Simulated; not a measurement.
# Timings for C2HAlF2O: LDA, CCSD(T) and more

C2HAlF2O has 7 atoms, and is taken here as neutral and with spin multiplicity 1. A run at the CCSD(T)/def2-TZVPP level (211 basis functions) took 71 s, on 2 threads of an Intel Xeon Platinum 8559C (Emerald Rapids). Every run below took under five minutes.

Neighbour distances include: Al–F 1.63 Å, Al–O 1.76 Å, Al–C 1.89 to 2.17 Å, C–F 1.33 Å. Single points, computed with an electronic-structure code. Each one ran with 2 threads of an Intel Xeon Platinum 8559C (Emerald Rapids).

| Method | Basis | Energy (hartree) | Correlation energy (hartree) | HOMO–LUMO gap (eV) | Dipole (D) | Wall time | Notes |
| --- | --- | --- | --- | --- | --- | --- | --- |
| LDA | def2-TZVPP (211 functions) | −590.83598 | – | 3.41 | – | 0.95 s |  |
| BLYP-D4 | def2-TZVPP (211 functions) | −594.34082 | – | 3.42 | – | 1.5 s |  |
| B97M-V | def2-TZVPP (211 functions) | −594.21774 | – | 3.93 | – | 5.5 s |  |
| r²SCAN-D4 | def2-TZVPP (211 functions) | −594.18423 | – | 3.94 | 0.05 | 3.3 s | also forces |
| HSE06-D4 | def2-TZVPP (211 functions) | −593.87634 | – | 4.82 | – | 2.5 s |  |
| PBE0-D4 | def2-TZVPP (211 functions) | −593.89749 | – | 5.60 | – | 2.1 s |  |
| ωB97X-V | def2-TZVPP (211 functions) | −594.21070 | – | 9.91 | – | 5.5 s |  |
| B2PLYP | def2-TZVPP (211 functions) | −594.03951 | – | – | – | 4.2 s | 10 frozen orbitals |
| MP2 | def2-QZVPP (385 functions) | −593.40516 | −1.19407 | – | – | 15 s | 10 frozen orbitals |
| RPA@PBE | def2-TZVPP (211 functions) | −593.78426 | −1.67338 | – | – | 4.4 s | 10 frozen orbitals |
| CCSD(T) | def2-TZVPP (211 functions) | −593.33968 | −1.15188 | – | – | 71 s | 10 frozen orbitals |

With matching settings and hardware, B2PLYP/def2-TZVPP took about 2.8 times as long as BLYP-D4/def2-TZVPP, RPA@PBE/def2-TZVPP about 2.9 times and CCSD(T)/def2-TZVPP about 47 times. No ratio to BLYP-D4/def2-TZVPP is drawn for r²SCAN-D4/def2-TZVPP or MP2/def2-QZVPP, since the runs differ in settings.

The CCSD(T)/def2-TZVPP run was launched with `dft run in.yaml --threads 2 --pin off --events-out ev --progress --plain --max-ram 4352MiB`.

Each time is the wall time of a single run on a host shared with other jobs, which makes it rough. The program was a development build of December 2026, and later builds may differ in speed. Unless noted, its times include a search for a lower state from other starts. Results belong to these settings; their convergence is not shown here.
